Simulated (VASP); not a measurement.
# Timings for Sn4AsSe: PBE and r²SCAN

The system is a crystal of composition Sn4AsSe. A run at the r²SCAN level (6 atoms, 12×12×4 k mesh) needed 18 min in VASP, with 1 MPI rank on an AMD EPYC (Zen 5).

Cell: 6 atoms, space group P-3m1, edges of 4.055, 4.055 and 11.508 Å, angles of 90°, 90° and 120°, 27.32 Å³ per atom. Single points with forces and stress, computed with VASP 6.6.1. Settings: a 12×12×4 k mesh; no spin polarisation.

| Method | Basis | Gap (eV) | Pressure (GPa) | Largest force (eV/Å) | Wall time | Hardware |
| --- | --- | --- | --- | --- | --- | --- |
| PBE | PAW (As, Se, Sn_d), 500 eV | none | 0.0 | 0.006 | 6.4 min | 1 MPI rank, Intel Xeon Platinum 8259CL (Cascade Lake) |
| r²SCAN | PAW (As, Se, Sn_d), 550 eV | none | −1.4 | 0.053 | 18 min | 1 MPI rank, AMD EPYC (Zen 5) |

No ratio is drawn from the two times, since the runs differ in hardware and settings. The time of r²SCAN includes a first step with PBE, which took 4.5 min.

Each step of the r²SCAN run was launched with `mpirun -np 1 vasp_std > vasp.out`.

Each time is the wall time of a single run on a host shared with other jobs, which makes it rough. Results belong to these settings; their convergence is not shown here.
